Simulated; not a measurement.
# C11H13OTi at 4 levels of theory: results, times and hardware

C11H13OTi has 26 atoms, and is taken here with a charge of +1 and with spin multiplicity 1. A run at the PBE0-D4/def2-TZVP level (495 basis functions) took 8.0 s, on one NVIDIA H100 GPU and 2 threads of an AMD EPYC 7R13 (Zen 3). Every run below took under a minute.

Neighbour distances include: Ti–O 1.83 Å, Ti–C 2.36 to 2.43 Å, C–O 1.38 Å, C–C 1.42 Å. Single points, run with an electronic-structure code. Settings: def2-TZVP (495 functions); no search from other starts; density fitting. Each run used one NVIDIA H100 GPU and 2 threads of an AMD EPYC 7R13 (Zen 3).
- BLYP-D4 (started from an earlier run): 6.5 s; energy −1351.59436 hartree, HOMO–LUMO gap 1.23 eV
- PBE-D4 (started from an earlier run): 5.5 s; energy −1350.90080 hartree, HOMO–LUMO gap 1.28 eV
- PBE0-D4: 8.0 s; energy −1350.94772 hartree, HOMO–LUMO gap 3.45 eV

No ratio to PBE-D4 is drawn for PBE0-D4, since the runs differ in settings.

The starting geometry is the same as above. Geometry optimisation, computed with an electronic-structure code. Settings: def2-SVP (264 functions); no search from other starts. r²SCAN-D4 took 30 s on one NVIDIA H100 GPU and 2 threads of an AMD EPYC 7R13 (Zen 3). Result: energy −1350.77342 hartree, HOMO–LUMO gap 1.61 eV.

The PBE0-D4/def2-TZVP run was launched with `dft run in.yaml --threads 2 --pin off --events-out ev --progress --plain --max-ram 32768MiB --backend cuda --devices 0, --max-vram 18GiB`.

Each time is the wall time of a single run on a shared host, where other jobs can slow it. Other jobs may have used the GPU too. The times of the program are those of a development build of December 2026. The results hold for the settings shown, and need not be converged.
